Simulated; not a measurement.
# CH7NSSi2 at 11 levels of theory: results, times and hardware

CH7NSSi2 (SMILES NC1([SiH3])[SiH2]S1) has 12 atoms, and is taken here as neutral and with spin multiplicity 1. A run at the CCSD(T)/def2-TZVPP level (286 basis functions) took 4.2 min, on 4 threads of an Arm Neoverse V1. Every run below took under five minutes.

Neighbour distances include: Si–S 2.08 Å, C–S 2.02 Å, Si–C 1.85 to 1.87 Å, C–N 1.40 Å. Single points, run with an electronic-structure code. Hardware for each run: 4 threads of an Arm Neoverse V1.

| Method | Basis | Energy (hartree) | Correlation energy (hartree) | HOMO–LUMO gap (eV) | Dipole (D) | Wall time | Notes |
| --- | --- | --- | --- | --- | --- | --- | --- |
| LDA | def2-TZVPP (286 functions) | −1069.77772 | – | 4.22 | – | 2.0 s |  |
| revPBE-D4 | def2-TZVPP (286 functions) | −1074.12111 | – | 4.36 | – | 3.1 s |  |
| B97M-V | def2-TZVPP (286 functions) | −1074.05182 | – | 4.84 | – | 13 s |  |
| r²SCAN-D4 | def2-TZVPP (286 functions) | −1074.17706 | – | 4.80 | 1.76 | 8.0 s | also forces |
| HSE06-D4 | def2-TZVPP (286 functions) | −1073.79556 | – | 5.56 | – | 5.5 s |  |
| LC-ωPBE | def2-TZVPP (286 functions) | −1073.94557 | – | 11.03 | – | 4.1 s |  |
| PBE0-D4 | def2-TZVPP (286 functions) | −1073.82206 | – | 6.33 | – | 4.9 s |  |
| PBE-QIDH | def2-TZVPP (286 functions) | −1073.54110 | – | – | – | 9.0 s | 17 frozen orbitals |
| MP2 | def2-QZVPP (534 functions) | −1072.74194 | −0.86603 | – | – | 36 s | 17 frozen orbitals |
| RPA@PBE | def2-TZVPP (286 functions) | −1073.15890 | −1.38799 | – | – | 8.0 s | 17 frozen orbitals |
| CCSD(T) | def2-TZVPP (286 functions) | −1072.74344 | −0.90112 | – | – | 4.2 min | 17 frozen orbitals |

On like hardware and at like settings, PBE-QIDH/def2-TZVPP took about 4.6 times as long as LDA/def2-TZVPP, RPA@PBE/def2-TZVPP about 4.1 times and CCSD(T)/def2-TZVPP about 130 times. No ratio to LDA/def2-TZVPP is drawn for r²SCAN-D4/def2-TZVPP or MP2/def2-QZVPP, since the runs differ in settings.

The CCSD(T)/def2-TZVPP run was launched with `dft run in.yaml --threads 4 --pin off --events-out ev --progress --plain --max-ram 10444MiB`.

Times are wall-clock times, each measured once on a host shared with other jobs, which makes it rough. The times of the program are those of a development build of December 2026. Unless noted, its times include a search for a lower state from other starts. The results hold for the settings shown, and need not be converged.
